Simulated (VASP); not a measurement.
# CoPt2O2 at 3 levels of theory: results, times and hardware

The system is a slab of composition CoPt2O2. A run at the r²SCAN level (5 atoms, 12×12×1 k mesh) took 14 min in VASP, with 1 MPI rank on an Intel Xeon Platinum 8259CL (Cascade Lake).

Cell: 5 atoms, edges of 2.810, 2.810 and 20.899 Å, angles of 90°, 90° and 120°. Single points with forces and stress, computed with VASP 6.6.1. Settings: plane waves to 520 eV with PAW (Co, O, Pt); a 12×12×1 k mesh; no spin polarisation. Each run used 1 MPI rank on an Intel Xeon Platinum 8259CL (Cascade Lake).
- PBE: 4.8 min; no gap, largest force 1.256 eV/Å
- PBEsol: 4.3 min; no gap, largest force 0.793 eV/Å
- r²SCAN: 14 min; no gap, largest force 0.914 eV/Å

On like hardware and at like settings, r²SCAN took about 3.3 times as long as PBEsol. The forces show that the atoms are well away from equilibrium. The time of r²SCAN includes a first step with PBE, which took 3.6 min.

Each step of the r²SCAN run was launched with `mpirun -np 1 vasp_std > vasp.out`.

Each time is the wall time of a single run on a shared host, where other jobs can slow it. The results hold for the settings shown, and need not be converged.
